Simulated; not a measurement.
# B7N7 at 3 levels of theory: results, times and hardware

B7N7 has 14 atoms, and is taken here as neutral and with spin multiplicity 1. A run at the PBE0-D4/def2-TZVP level (434 basis functions) needed 16 s, on 4 threads of an Intel Xeon Platinum 8488C (Sapphire Rapids), building on an earlier run. Every run below took under a minute.

Neighbour distances: N–N 1.28 Å, B–N 1.28 to 1.37 Å, B–B 1.61 Å. Single points, run with an electronic-structure code. Settings: def2-TZVP (434 functions); no search from other starts; started from an earlier run. Each run used 4 threads of an Intel Xeon Platinum 8488C (Sapphire Rapids).

| Method | Energy (hartree) | HOMO–LUMO gap (eV) | Dipole (D) | Wall time | Notes |
| --- | --- | --- | --- | --- | --- |
| PBE-D4 | −556.93459 | 0.73 | 5.39 | 6.5 s | also forces |
| r²SCAN-D4 | −557.29631 | 0.80 | – | 8.0 s |  |
| PBE0-D4 | −556.92400 | 1.78 | – | 16 s |  |

No ratio to PBE-D4 is drawn for r²SCAN-D4 or PBE0-D4, since the runs differ in settings.

The PBE0-D4 run was launched with `dft run in.yaml --threads 4 --pin off --events-out ev --progress --plain --max-ram 6963MiB`.

Each time is the wall time of a single run on a shared host, where other jobs can slow it. The times of the program are those of a development build of December 2026. Results belong to these settings; their convergence is not shown here.
